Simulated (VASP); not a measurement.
# What PBE and r²SCAN cost for DyN

The system is a crystal of composition DyN. A run at the r²SCAN+U level (2 atoms, 7×7×6 k mesh) needed 8.4 min in VASP, with 1 MPI rank on an Intel Xeon. Every run below took under ten minutes.

Cell: 2 atoms, space group P-6m2, edges of 3.292, 3.292 and 3.213 Å, angles of 90°, 90° and 120°, 15.07 Å³ per atom. Single points with forces, stress and populations, run with VASP 6.6.1. Settings: spin-polarised. Hardware for each run: 1 MPI rank on an Intel Xeon.

| Method | Basis | k mesh | Gap (eV) | Pressure (GPa) | Net moment (μB) | Wall time | Notes |
| --- | --- | --- | --- | --- | --- | --- | --- |
| PBE | PAW (Dy, N), 600 eV | 9×9×8 | none | −3.5 | 5.00 | 5.5 min |  |
| r²SCAN+U | PAW (Dy, N), 800 eV | 7×7×6 | – | −5.5 | 5.01 | 8.4 min | U = 2.5 eV on Dy |

No ratio is drawn from the two times, since the runs differ in settings. The time of r²SCAN+U includes a first step with PBE, which took 5.3 min.

Each step of the r²SCAN+U run was launched with `mpirun -np 1 vasp_std > vasp.out`.

Times are wall-clock times, each measured once on a host shared with other jobs, which makes it rough. Some runs may not have reached the lowest state. The results hold for the settings shown, and need not be converged.
